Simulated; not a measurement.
# How long does CCSD(T) take for C5H6Cl2O?

C5H6Cl2O (SMILES OC1=C(C(Cl)Cl)CC1) has 14 atoms, and is taken here as neutral and with spin multiplicity 1. A run at the CCSD(T)/def2-SVP level (150 basis functions) finished in 52 s, on 2 threads of an Intel Xeon at 2.7 GHz.

Neighbour distances include: C–Cl 1.83 Å, C–O 1.33 Å, C–C 1.37 to 1.57 Å, O–H 0.99 Å. Single points, computed with an electronic-structure code. Hardware for each run: 2 threads of an Intel Xeon at 2.7 GHz.
- MP2 (def2-TZVPP, 354 functions; 16 frozen orbitals): 20 s; energy −1188.19530 hartree, correlation energy −1.43721 hartree
- CCSD(T) (def2-SVP, 150 functions; 16 frozen orbitals): 52 s; energy −1187.37116 hartree, correlation energy −1.23338 hartree

No cost ratio is given, since the runs differ in settings.

Another geometry was used too. Neighbour distances include: C–Cl 1.79 Å, C–O 1.34 Å, C–C 1.34 to 1.55 Å, O–H 0.96 Å. Single point, computed with an electronic-structure code. Settings: def2-SVP (150 functions); no search from other starts. r²SCAN-D4 took 2.8 s on 2 threads of an Intel Xeon at 2.7 GHz. Result: energy −1189.01914 hartree, HOMO–LUMO gap 5.00 eV.

The CCSD(T)/def2-SVP run was launched with `dft run input.yaml --threads 2 --pin off --max-ram 5220MiB --events-out events.jsonl --progress --plain --runs-dir runs`.

Times are wall-clock times, each measured once on a host shared with other jobs, which makes it rough. The times of the program are those of a development build of December 2026. Unless noted, its times include a search for a lower state from other starts. The results hold for the settings shown, and need not be converged.
